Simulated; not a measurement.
# How long does CCSD(T) take for AlGeHClF2?

AlGeHClF2 has 6 atoms, and is taken here as neutral and with spin multiplicity 2. A run at the CCSD(T)/def2-SVP level (101 basis functions) took 28 s, on 2 threads of an Intel Xeon Platinum 8259CL (Cascade Lake). Every run below took under a minute.

Neighbour distances include: Ge–Cl 2.47 Å, Ge–F 2.03 Å, Al–Cl 2.29 Å, Al–F 1.66 to 1.79 Å. Single points, computed with an electronic-structure code. Settings: unrestricted. Each one ran with 2 threads of an Intel Xeon Platinum 8259CL (Cascade Lake).

| Method | Basis | Energy (hartree) | Correlation energy (hartree) | Dipole (D) | Wall time | Notes |
| --- | --- | --- | --- | --- | --- | --- |
| PBE0 | def2-TZVPD (232 functions) | −2979.50264 | – | 3.12 | 22 s | also forces |
| MP2 | def2-TZVPP (208 functions) | −2977.54187 | −0.98061 | – | 19 s | 21 frozen orbitals |
| CCSD(T) | def2-SVP (101 functions) | −2976.60178 | −0.80002 | – | 28 s | 21 frozen orbitals |

No ratio to PBE0/def2-TZVPD is drawn for MP2/def2-TZVPP or CCSD(T)/def2-SVP, since the runs differ in settings.

The CCSD(T)/def2-SVP run was launched with `dft run input.yaml --threads 2 --pin off --max-ram 4350MiB --events-out events.jsonl --progress --plain --runs-dir runs`.

Each time is the wall time of a single run on a host shared with other jobs, which makes it rough. The program was a development build of December 2026, and later builds may differ in speed. Unless noted, its times include a search for a lower state from other starts. Results belong to these settings; their convergence is not shown here.
